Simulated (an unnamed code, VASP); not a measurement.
How long does B3LYP take for NbRh?

The system is a crystal of composition NbRh. A relaxation of cell and atoms at the B3LYP level (2 atoms, 5×5×4 k mesh) needed 55 s in the unnamed code, on one NVIDIA H100 GPU and 2 threads of an AMD EPYC 7R13 (Zen 3).

Starting cell: 2 atoms, space group P4/mmm, edges of 2.842, 2.842 and 3.809 Å, angles of 90°, 15.38 Å³ per atom. Relaxations of cell and atoms, computed with the unnamed code. Settings: no spin polarisation.

Method  Basis        k mesh  Relaxed volume (Å³/atom)  Gap (eV)  Wall time  Hardware                                            Notes
PBE     PAW, 420 eV  9×9×7   15.85                     none      6.1 s      2 threads, Arm Neoverse V2
revPBE  PAW, 420 eV  9×9×7   16.04                     none      5.7 s      2 threads, Arm Neoverse V2
r²SCAN  PAW, 500 eV  9×9×7   15.60                     none      17 s       2 threads, Arm Neoverse V2
HF      PAW, 420 eV  5×5×4   16.00                     none      1.7 min    2 threads, Arm Neoverse V1
B3LYP   PAW, 420 eV  5×5×4   16.08                     none      55 s       1 × NVIDIA H100 + 2 threads, AMD EPYC 7R13 (Zen 3)  also fields on a grid
HSE06   PAW, 420 eV  5×5×4   15.45                     none      42 s       1 × NVIDIA H100 + 2 threads, AMD EPYC 7R13 (Zen 3)
PBE0    PAW, 420 eV  5×5×4   15.46                     none      36 s       2 threads, Arm Neoverse V2

No ratio to PBE is drawn for the higher levels, since the runs differ in hardware or settings.

The cell is the same as at the start above. Single points with forces and stress, computed with VASP 6.6.1. Settings: a 5×5×4 k mesh; no spin polarisation.

Method  Basis                       Gap (eV)  Pressure (GPa)  Hardware                                                 Notes
PBE     PAW (Nb_sv, Rh_pv), 520 eV  none      8.4             1 MPI rank, Intel Xeon Platinum 8488C (Sapphire Rapids)  also fields on a grid
r²SCAN  PAW (Nb_sv, Rh_pv), 550 eV  none      5.1             1 MPI rank, AMD EPYC (Zen 5)
HSE06   PAW (Nb_sv, Rh_pv), 400 eV  none      0.1             1 MPI rank, Intel Xeon Platinum 8559C (Emerald Rapids)

Each step of the HSE06 (VASP) run was launched with:
    mpirun -np 1 vasp_std > vasp.out

Times are wall-clock times, each measured once on a host shared with other jobs, which makes it rough. Other jobs may have used the GPU too. The unnamed code was a development build of December 2026, and later builds may differ in speed. Results belong to these settings; their convergence is not shown here.
